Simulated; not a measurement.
# Be6: results and run times by method

Be6 has 6 atoms, and is taken here with a charge of +1 and with spin multiplicity 2. A run at the CCSD(T)/def2-TZVPP level (114 basis functions) finished in 29 s, on 4 threads of an Arm Neoverse V1, building on an earlier run. Every run below took under a minute.

Neighbour distances: Be–Be 1.97 to 2.22 Å. Single points, run with an electronic-structure code. Settings: unrestricted; no search from other starts. Each one ran with 4 threads of an Arm Neoverse V1.

| Method | Basis | Energy (hartree) | Correlation energy (hartree) | Wall time | Notes |
| --- | --- | --- | --- | --- | --- |
| LDA | def2-TZVP (114 functions) | −86.80016 | – | 0.75 s | started from an earlier run |
| revPBE | def2-TZVP (114 functions) | −88.03284 | – | 1.6 s | started from an earlier run |
| r²SCAN | def2-TZVP (114 functions) | −87.97748 | – | 7.0 s | started from an earlier run |
| HF | 6-31G (54 functions) | −87.34216 | – | 0.30 s |  |
| B3LYP | def2-TZVP (114 functions) | −88.04967 | – | 2.1 s | started from an earlier run |
| CAM-B3LYP | def2-TZVP (114 functions) | −87.90134 | – | 5.0 s | started from an earlier run |
| ωB97M-V | def2-TZVP (114 functions) | −87.95548 | – | 17 s | started from an earlier run |
| MP2 | def2-TZVP (114 functions) | −87.74330 | −0.36651 | 0.80 s | no frozen orbitals; started from an earlier run |
| RPA@PBE | def2-TZVP (114 functions) | −88.13981 | −0.80725 | 2.2 s | no frozen orbitals; started from an earlier run |
| CCSD(T) | def2-TZVPP (114 functions) | −87.83836 | −0.46157 | 29 s | no frozen orbitals; started from an earlier run |

No ratio to LDA/def2-TZVP is drawn for the higher levels, because of different settings or a start from an earlier run. ⟨S²⟩ of the unrestricted determinant reaches 1.80, against 0.75 for a pure spin state. The T1 diagnostic reaches 0.079, so coupled cluster is less dependable here than usual.

The CCSD(T)/def2-TZVPP run was launched with `dft run in.yaml --threads 4 --pin off --events-out ev --progress --plain --max-ram 3916MiB`.

Each time is the wall time of a single run on a host shared with other jobs, which makes it rough. The program was a development build of December 2026, and later builds may differ in speed. The results hold for the settings shown, and need not be converged.
